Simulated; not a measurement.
Mg63MoSi32: results and run times by method

The system is a supercell of composition Mg63MoSi32. A run at the HSE06 level (96 atoms, 1×1×1 shifted k mesh) took 42 s, on one NVIDIA GB200 GPU and 8 threads of an Arm Neoverse V2.

Cell: 96 atoms, edges of 12.649 Å, angles of 90°, 21.08 Å³ per atom. Single point with forces, populations and analysis of states, run with an electronic-structure code. Settings: plane waves to 420 eV with PAW; a 1×1×1 shifted k mesh; no spin polarisation; symmetry off. HSE06 took 42 s on one NVIDIA GB200 GPU and 8 threads of an Arm Neoverse V2. Result: gap 0.50 eV, largest force 0.408 eV/Å.

Starting cell: 96 atoms, edges of 12.649 Å, angles of 90°, 21.08 Å³ per atom. Its atoms' positions may differ from those above. Relaxation of the atoms, computed with an electronic-structure code. Further output: populations. Settings: plane waves to 420 eV with PAW; a 1×1×1 shifted k mesh; no spin polarisation; symmetry off. PBEsol took 6.3 s on one NVIDIA GB200 GPU and 8 threads of an Arm Neoverse V2. Result: gap 0.08 eV.

The HSE06 run was launched with:
    dft run in.yaml --threads 8 --pin off --max-ram 118750MiB --runs-dir r --events-out ev --progress --plain --backend cuda --devices 0, --max-vram 170GiB

Each time is the wall time of a single run on a shared host, where other jobs can slow it. Other jobs may have used the GPU too. The program was a development build of December 2026, and later builds may differ in speed. Gaps lie between the cell's highest filled and lowest empty level on the k mesh. The results hold for the settings shown, and need not be converged.
